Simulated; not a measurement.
CH2BrClSi: results and run times by method

CH2BrClSi (SMILES Cl[SiH]=CBr) has 6 atoms, and is taken here as neutral and with spin multiplicity 1. A run at the r²SCAN-D4/def2-SVP level (92 basis functions) finished in 0.84 s, on 2 threads of an Intel Xeon 6975P-C (Granite Rapids). Every run below took under ten seconds.

Neighbour distances include: C–Br 1.92 Å, Si–Cl 2.00 Å, Si–C 1.76 Å, Si–H 1.45 Å. Single points, run with an electronic-structure code. Hardware for each run: 2 threads of an Intel Xeon 6975P-C (Granite Rapids).

Method     Basis                    Energy (hartree)  HOMO–LUMO gap (eV)  Wall time  Notes
r²SCAN-D4  def2-SVP (92 functions)  −3362.47800       3.33                0.84 s     no search from other starts
HF         STO-3G (43 functions)    −3323.36761       –                   0.14 s

No cost ratio is given, since the runs differ in settings.

The r²SCAN-D4/def2-SVP run was launched with:
    dft run input.yaml --threads 2 --pin off --max-ram 4350MiB --events-out events.jsonl --progress --plain --runs-dir runs

Each time is the wall time of a single run on a host shared with other jobs, which makes it rough. The program was a development build of December 2026, and later builds may differ in speed. Unless noted, its times include a search for a lower state from other starts. The results hold for the settings shown, and need not be converged.
